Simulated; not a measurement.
What PBE and CCSD(T) cost for InSiH3F2

InSiH3F2 has 7 atoms, and is taken here with a charge of +1 and with spin multiplicity 2. A run at the CCSD(T)/def2-TZVPP level (196 basis functions) took 6.0 s, on one NVIDIA H100 GPU and 2 threads of an AMD EPYC 7R13 (Zen 3). Every run below took under a minute.

Neighbour distances: In–Si 2.54 Å, In–F 1.94 Å, Si–H 1.48 Å. Single points, run with an electronic-structure code. Settings: unrestricted; core potential.

Method     Basis                       Energy (hartree)  Correlation energy (hartree)  Wall time  Hardware                                            Notes
PBE-D4     def2-TZVPP (196 functions)  −680.56086        –                             7.5 s      2 threads, AMD EPYC 7R13 (Zen 3)
r²SCAN-D4  def2-TZVPP (196 functions)  −680.85392        –                             15 s       2 threads, AMD EPYC 7R13 (Zen 3)
B3LYP-D4   def2-TZVPP (196 functions)  −680.98177        –                             11 s       2 threads, AMD EPYC 7R13 (Zen 3)
PBE0-D4    def2-TZVPP (196 functions)  −680.56906        –                             9.5 s      2 threads, AMD EPYC 7R13 (Zen 3)
ωB97M-V    def2-TZVPP (196 functions)  −680.74565        –                             16 s       2 threads, AMD EPYC 7R13 (Zen 3)
B2PLYP     def2-TZVPP (196 functions)  −680.43990        –                             16 s       2 threads, AMD EPYC 7R13 (Zen 3)                    11 frozen orbitals
MP2        def2-QZVPP (356 functions)  −679.69823        −1.13010                      8.0 s      1 × NVIDIA H100 + 2 threads, AMD EPYC 7R13 (Zen 3)  11 frozen orbitals
CCSD(T)    def2-TZVPP (196 functions)  −679.47891        −0.93288                      6.0 s      1 × NVIDIA H100 + 2 threads, AMD EPYC 7R13 (Zen 3)  11 frozen orbitals

No ratio to PBE-D4/def2-TZVPP is drawn for the higher levels, because of different hardware or settings or searches for a lower state.

The CCSD(T)/def2-TZVPP run was launched with:
    dft run in.yaml --threads 2 --pin off --events-out ev --progress --plain --max-ram 22528MiB --backend cuda --devices 0, --max-vram 18GiB

Times are wall-clock times, each measured once on a shared host, where other jobs can slow it. Other jobs may have used the GPU too. The times of the program are those of a development build of December 2026. Unless noted, its times include a search for a lower state from other starts. Results belong to these settings; their convergence is not shown here.
